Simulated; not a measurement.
The cost of calculations on C2H7O2Ta

C2H7O2Ta has 12 atoms, and is taken here with a charge of +1 and with spin multiplicity 2. A run at the PBE0/def2-TZVPD level (260 basis functions) finished in 29 s, on 2 threads of an Arm Neoverse V1.

Neighbour distances: Ta–O 1.72 to 1.91 Å, Ta–C 2.16 Å, O–H 0.96 Å, C–H 1.09 to 1.10 Å. Single point, computed with an electronic-structure code. Settings: def2-mTZVPP (157 functions); unrestricted; core potential. r²SCAN50-D3(BJ) took 17 s on 4 threads of an AMD EPYC 9R45 (Zen 5). Result: energy −287.43138 hartree.

Another geometry was used too. Neighbour distances: Ta–O 1.72 to 1.90 Å, Ta–C 2.16 Å, O–H 0.96 Å, C–H 1.10 to 1.11 Å. Single point, run with an electronic-structure code. Settings: def2-TZVPD (260 functions); unrestricted; core potential. PBE0 took 29 s on 2 threads of an Arm Neoverse V1. Result: energy −287.48666 hartree.

The PBE0/def2-TZVPD run was launched with:
    dft run input.yaml --threads 2 --pin off --max-ram 5220MiB --events-out events.jsonl --progress --plain --runs-dir runs

Times are wall-clock times, each measured once on a shared host, where other jobs can slow it. The program was a development build of December 2026, and later builds may differ in speed. Unless noted, its times include a search for a lower state from other starts. Results belong to these settings; their convergence is not shown here.
